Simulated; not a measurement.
How long does CCSD(T) take for CH3BN?

CH3BN has 6 atoms, and is taken here as neutral and with spin multiplicity 2. A run at the CCSD(T)/def2-TZVPP level (135 basis functions) needed 36 s, on 2 threads of an Arm Neoverse V1. Every run below took under a minute.

Neighbour distances include: C–N 1.41 Å, B–N 1.45 Å, B–C 1.43 Å, N–H 1.01 Å. Single points, run with an electronic-structure code. Settings: def2-TZVPP (135 functions); unrestricted. Hardware for each run: 2 threads of an Arm Neoverse V1.

Method     Energy (hartree)  Correlation energy (hartree)  Wall time  Notes
PBE-D4     −119.30873        –                             1.7 s
r²SCAN-D4  −119.39445        –                             3.6 s
B3LYP-D4   −119.47727        –                             2.2 s
PBE0-D4    −119.31938        –                             2.2 s
ωB97M-V    −119.41244        –                             8.0 s
CCSD(T)    −119.19467        −0.48681                      36 s       3 frozen orbitals

No ratio to PBE-D4 is drawn for the higher levels, because of different settings or searches for a lower state.

The CCSD(T) run was launched with:
    dft run in.yaml --threads 2 --pin off --events-out ev --progress --plain --max-ram 4352MiB

Each time is the wall time of a single run on a shared host, where other jobs can slow it. The times of the program are those of a development build of December 2026. Unless noted, its times include a search for a lower state from other starts. The results hold for the settings shown, and need not be converged.
